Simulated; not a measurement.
# What r²SCAN and CCSD(T) cost for C3H9NSn

C3H9NSn (SMILES CC[NH][Sn][CH3]) has 14 atoms, and is taken here as neutral and with spin multiplicity 1. A run at the CCSD(T)/def2-SVP level (127 basis functions) needed 29 s, on 2 threads of an Arm Neoverse V2. Every run below took under a minute.

Neighbour distances include: Sn–N 2.04 Å, Sn–C 2.21 Å, C–N 1.44 Å, C–C 1.52 Å. Single points, computed with an electronic-structure code. Settings: core potential. Each run used 2 threads of an Arm Neoverse V2.
- MP2 (def2-TZVPP, 300 functions; 8 frozen orbitals): 9.6 s; energy −387.77292 hartree, correlation energy −1.06572 hartree
- CCSD(T) (def2-SVP, 127 functions; 8 frozen orbitals): 29 s; energy −387.29881 hartree, correlation energy −0.79569 hartree

No ratio is drawn from the two times, since the runs differ in settings.

Another geometry was used too. Neighbour distances include: Sn–N 2.04 Å, Sn–C 2.26 Å, C–N 1.45 Å, C–C 1.53 Å. Single point, computed with an electronic-structure code. Settings: def2-SVP (127 functions); no search from other starts; core potential. r²SCAN-D4 took 2.4 s on 2 threads of an Arm Neoverse V2. Result: energy −388.62476 hartree, HOMO–LUMO gap 3.08 eV.

The CCSD(T)/def2-SVP run was launched with `dft run input.yaml --threads 2 --pin off --max-ram 6090MiB --events-out events.jsonl --progress --plain --runs-dir runs`.

Times are wall-clock times, each measured once on a host shared with other jobs, which makes it rough. The times of the program are those of a development build of December 2026. Unless noted, its times include a search for a lower state from other starts. Results belong to these settings; their convergence is not shown here.
